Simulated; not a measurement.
# Timings for RuAl15O24: PBE, HSE06 and more

The system is a supercell of composition RuAl15O24 with a charge of +1 per cell. A run at the HSE06 level (40 atoms, 1×1×1 shifted k mesh) took 2.3 min, on 8 threads of an Arm Neoverse V1, building on an earlier run. Every run below took under five minutes.

Cell: 40 atoms, edges of 5.181, 10.361 and 10.361 Å, angles of 55.3°, 8.76 Å³ per atom. Single points with forces, computed with an electronic-structure code. Settings: a 1×1×1 shifted k mesh; spin-polarised; total moment held. Hardware for each run: 8 threads of an Arm Neoverse V1.
- PBE (plane waves to 550 eV with PAW (an earlier set)): 11 s; gap 0.24 eV, largest force 0.018 eV/Å, net moment 2.00 μB
- r²SCAN (plane waves to 500 eV with PAW (an earlier set)): 17 s; gap 0.73 eV, largest force 0.122 eV/Å, net moment 2.00 μB
- HSE06 (plane waves to 420 eV with PAW (an earlier set); started from an earlier run; also populations, field gradients and analysis of states): 2.3 min; gap 2.39 eV, largest force 0.460 eV/Å, net moment 2.00 μB

No ratio to PBE is drawn for r²SCAN or HSE06, since the runs differ in settings.

The HSE06 run was launched with `dft run input.yaml --threads 8 --pin off --max-ram 19783MiB --backend cpu --events-out ev --progress --plain --runs-dir out`.

Times are wall-clock times, each measured once on a host shared with other jobs, which makes it rough. The program was a development build of December 2026, and later builds may differ in speed. With spin, its times can include a search for a lower state. Gaps lie between the cell's highest filled and lowest empty level on the k mesh. The 1×1×1 mesh is coarse, and a denser one would cost more. The results hold for the settings shown, and need not be converged.
